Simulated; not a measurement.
# CH3F3OSi at 4 levels of theory: results, times and hardware

CH3F3OSi (SMILES OC[Si](F)(F)F) has 9 atoms, and is taken here as neutral and with spin multiplicity 1. A run at the CCSD(T)/def2-SVP level (103 basis functions) took 6.3 s, on 2 threads of an Intel Xeon 6975P-C (Granite Rapids). Every run below took under ten seconds.

Neighbour distances include: Si–F 1.60 to 1.61 Å, Si–C 1.86 Å, C–O 1.42 Å, O–H 0.97 Å. Single points, computed with an electronic-structure code. Hardware for each run: 2 threads of an Intel Xeon 6975P-C (Granite Rapids).
- PBE0 (def2-SVPD, 160 functions; also forces): 2.6 s; energy −703.43115 hartree, HOMO–LUMO gap 8.47 eV, dipole 1.93 D
- MP2 (def2-TZVPP, 239 functions; 10 frozen orbitals): 3.3 s; energy −703.40597 hartree, correlation energy −1.27228 hartree
- CCSD(T) (def2-SVP, 103 functions; 10 frozen orbitals): 6.3 s; energy −702.50190 hartree, correlation energy −1.01463 hartree

No ratio to PBE0/def2-SVPD is drawn for MP2/def2-TZVPP or CCSD(T)/def2-SVP, since the runs differ in settings.

Another geometry was used too. Neighbour distances include: Si–F 1.58 to 1.59 Å, Si–C 1.89 Å, C–O 1.42 Å, O–H 0.96 Å. Single point, run with an electronic-structure code. Settings: def2-SVP (103 functions); no search from other starts. r²SCAN-D4 took 0.84 s on 2 threads of an Intel Xeon 6975P-C (Granite Rapids). Result: energy −703.70840 hartree, HOMO–LUMO gap 7.02 eV.

The CCSD(T)/def2-SVP run was launched with `dft run input.yaml --threads 2 --pin off --max-ram 4350MiB --events-out events.jsonl --progress --plain --runs-dir runs`.

Times are wall-clock times, each measured once on a host shared with other jobs, which makes it rough. The program was a development build of December 2026, and later builds may differ in speed. Unless noted, its times include a search for a lower state from other starts. The results hold for the settings shown, and need not be converged.
